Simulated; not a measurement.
# The cost of calculations on Ta5

Ta5 has 5 atoms, and is taken here with a charge of +1 and with spin multiplicity 1. A run at the CCSD(T)/def2-SVP level (160 basis functions) finished in 5.3 min, on 4 threads of an AMD EPYC 9R45 (Zen 5), building on an earlier run. Every run below took under ten minutes.

Neighbour distances: Ta–Ta 2.31 to 4.23 Å. Single points, computed with an electronic-structure code. Settings: no search from other starts; core potential; started from an earlier run. Each run used 4 threads of an AMD EPYC 9R45 (Zen 5).
- PBE-D4 (def2-TZVP, 200 functions; also forces): 2.0 s; energy −284.81304 hartree, HOMO–LUMO gap 0.12 eV
- r²SCAN-D4 (def2-TZVP, 200 functions): 3.3 s; energy −284.71379 hartree, HOMO–LUMO gap 0.29 eV
- PBE0-D4 (def2-TZVP, 200 functions): 3.0 s; energy −284.49721 hartree, HOMO–LUMO gap 1.43 eV
- r²SCANh-D4 (def2-TZVP, 200 functions): 4.1 s; energy −284.58364 hartree, HOMO–LUMO gap 0.78 eV
- PBE-QIDH (def2-TZVP, 200 functions; no frozen orbitals): 7.0 s; energy −284.04444 hartree
- CCSD(T) (def2-SVP, 160 functions; no frozen orbitals): 5.3 min; energy −282.76817 hartree, correlation energy −1.68930 hartree

No ratio to PBE-D4/def2-TZVP is drawn for the higher levels, since the runs differ in settings. The T1 diagnostic reaches 0.098, so coupled cluster is less dependable here than usual.

The CCSD(T)/def2-SVP run was launched with `dft run in.yaml --threads 4 --pin off --events-out ev --progress --plain --max-ram 4787MiB`.

Each time is the wall time of a single run on a shared host, where other jobs can slow it. The times of the program are those of a development build of December 2026. The results hold for the settings shown, and need not be converged.
